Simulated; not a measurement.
C5H5BBrP at 2 levels of theory: results, times and hardware

C5H5BBrP (SMILES Bc1cpccc1Br) has 13 atoms, and is taken here as neutral and with spin multiplicity 1. A run at the r²SCAN-D4/def2-SVP level (159 basis functions) needed 2.5 s, on 2 threads of an Intel Xeon 6975P-C (Granite Rapids).

Neighbour distances include: C–Br 1.91 Å, C–P 1.73 to 1.74 Å, C–C 1.38 to 1.40 Å, B–C 1.55 Å. Single points, computed with an electronic-structure code. Hardware for each run: 2 threads of an Intel Xeon 6975P-C (Granite Rapids).

Method     Basis                     Energy (hartree)  HOMO–LUMO gap (eV)  Wall time  Notes
r²SCAN-D4  def2-SVP (159 functions)  −3133.12055       3.14                2.5 s      no search from other starts
HF         STO-3G (62 functions)     −3095.84947       –                   0.44 s

No cost ratio is given, since the runs differ in settings.

The r²SCAN-D4/def2-SVP run was launched with:
    dft run input.yaml --threads 2 --pin off --max-ram 5220MiB --events-out events.jsonl --progress --plain --runs-dir runs

Times are wall-clock times, each measured once on a host shared with other jobs, which makes it rough. The times of the program are those of a development build of December 2026. Unless noted, its times include a search for a lower state from other starts. The results hold for the settings shown, and need not be converged.
